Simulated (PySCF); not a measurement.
How long does PBE0 take for C12H6N2?

C12H6N2 (SMILES C#CC1=CC2C(C#N)=CC1C=C2C#N) has 20 atoms, and is taken here as neutral and with spin multiplicity 1. An NMR calculation at the PBE0/pcSseg-1 level (268 basis functions) took 53 s in PySCF, on 2 threads of an Intel Xeon Platinum 8375C (Ice Lake).

Neighbour distances: C–N 1.16 Å, C–C 1.21 to 1.55 Å, C–H 1.08 to 1.09 Å. NMR calculations, computed with PySCF 2.14.0 (with in-house routines). Settings: pcSseg-1 (268 functions); density fitting. Hardware for each run: 2 threads of an Intel Xeon Platinum 8375C (Ice Lake).

Method   Mean C shielding (ppm)  Mean H shielding (ppm)  HOMO–LUMO gap (eV)  Wall time  Notes
PBE0     64.4                    25.32                   4.85                53 s       also field gradients and a triplet excitation
ωB97X-D  64.1                    25.48                   8.34                63 s

No cost ratio is given, since the runs differ in settings.

Times are wall-clock times, each measured once on a shared host, where other jobs can slow it. The results hold for the settings shown, and need not be converged.
